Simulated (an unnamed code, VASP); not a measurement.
# PbSb2S4: results and run times by method

The system is a crystal of composition PbSb2S4. A relaxation of cell and atoms at the r²SCAN+rVV10 level (7 atoms, 4×4×6 k mesh) needed 71 min in VASP, with 1 MPI rank on an AMD EPYC (Zen 4).

Starting cell: 7 atoms, space group Cmmm, edges of 6.631, 6.631 and 4.019 Å, angles of 90°, 90° and 107.7°, 24.05 Å³ per atom. Relaxation of cell and atoms, computed with VASP 6.6.1. Settings: plane waves to 550 eV with PAW (Pb_d, S, Sb); a 4×4×6 k mesh; no spin polarisation. r²SCAN+rVV10 took 71 min with 1 MPI rank on an AMD EPYC (Zen 4). Result: relaxed volume 24.38 Å³/atom, no gap.

The time of r²SCAN+rVV10 includes a first relaxation with PBE, which took 22 min.

Starting cell: 7 atoms, space group Cmmm, edges of 7.363, 7.363 and 4.223 Å, angles of 90°, 90° and 109.6°, 30.82 Å³ per atom. Relaxation of cell and atoms, run with the unnamed code. Settings: plane waves to 420 eV with PAW; a 4×4×6 k mesh; no spin polarisation; PBEsol. Result: relaxed volume 24.05 Å³/atom, no gap.

Each step of the r²SCAN+rVV10 run was launched with `mpirun -np 1 vasp_std > vasp.out`.

Times are wall-clock times, each measured once on a host shared with other jobs, which makes it rough. The unnamed code was a development build of December 2026. The results hold for the settings shown, and need not be converged.
